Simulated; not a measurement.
# The cost of calculations on Ga12P11Cl

The system is a supercell of composition Ga12P11Cl with a charge of +2 per cell. A run at the HSE06 level (24 atoms, 1×1×1 shifted k mesh) took 7.5 s, on one NVIDIA H100 GPU and 4 threads of an AMD EPYC 7R13 (Zen 3). Every run below took under a minute.

Cell: 24 atoms, edges of 7.691, 7.691 and 11.537 Å, angles of 60°, 20.11 Å³ per atom. Single points with forces, populations and analysis of states, run with an electronic-structure code. Settings: a 1×1×1 shifted k mesh; no spin polarisation; symmetry off.
- r²SCAN (plane waves to 500 eV with PAW): 15 s on 4 threads of an AMD EPYC 7R13 (Zen 3); gap 1.78 eV, largest force 0.073 eV/Å
- HSE06 (plane waves to 420 eV with PAW): 7.5 s on one NVIDIA H100 GPU and 4 threads of an AMD EPYC 7R13 (Zen 3); largest force 0.077 eV/Å

No cost ratio is given, since the runs differ in hardware and settings. At one k point in this cell, the results of HSE06 may be off.

The HSE06 run was launched with `dft run in.yaml --threads 4 --pin off --max-ram 42750MiB --runs-dir r --events-out ev --progress --plain --backend cuda --devices 0, --max-vram 37GiB`.

Times are wall-clock times, each measured once on a shared host, where other jobs can slow it. Other jobs may have used the GPU too. The program was a development build of December 2026, and later builds may differ in speed. Gaps lie between the cell's highest filled and lowest empty level on the k mesh. The 1×1×1 mesh is coarse, and a denser one would cost more. The results hold for the settings shown, and need not be converged.
